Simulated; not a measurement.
# CH8ClFOSi: results and run times by method

CH8ClFOSi has 13 atoms, and is taken here as neutral and with spin multiplicity 1. A geometry optimisation at the PBE0-D4/def2-SVP level (118 basis functions) took 32 s, on 2 threads of an AMD EPYC 9R14 (Zen 4). Every run below took under a minute.

Neighbour distances at the start include: Si–Cl 2.08 Å, Si–C 1.87 Å, Si–H 1.48 to 1.49 Å, F–H 0.91 Å. No bond of normal length joins CH5ClSi, HF and H2O, which come within 2.03 Å. Geometry optimisation, run with an electronic-structure code. Settings: def2-SVP (118 functions). PBE0-D4 took 32 s on 2 threads of an AMD EPYC 9R14 (Zen 4). Result: energy −966.84397 hartree, dipole 3.69 D.

Neighbour distances at the start include: Si–Cl 2.12 Å, Si–C 1.85 Å, Si–H 1.50 Å, F–H 0.92 Å. No bond of normal length joins CH5ClSi, HF and H2O, which come within 2.13 Å. Geometry optimisation, run with an electronic-structure code. Settings: def2-SVP (118 functions). LDA took 54 s on 2 threads of an Arm Neoverse V2. Result: energy −963.08175 hartree, dipole 1.49 D.

The PBE0-D4 run was launched with `dft run input.yaml --threads 2 --pin off --max-ram 3072MiB --backend cpu --events-out ev --progress --plain --runs-dir out`.

Times are wall-clock times, each measured once on a shared host, where other jobs can slow it. The program was a development build of December 2026, and later builds may differ in speed. Unless noted, its times include a search for a lower state from other starts. Results belong to these settings; their convergence is not shown here.
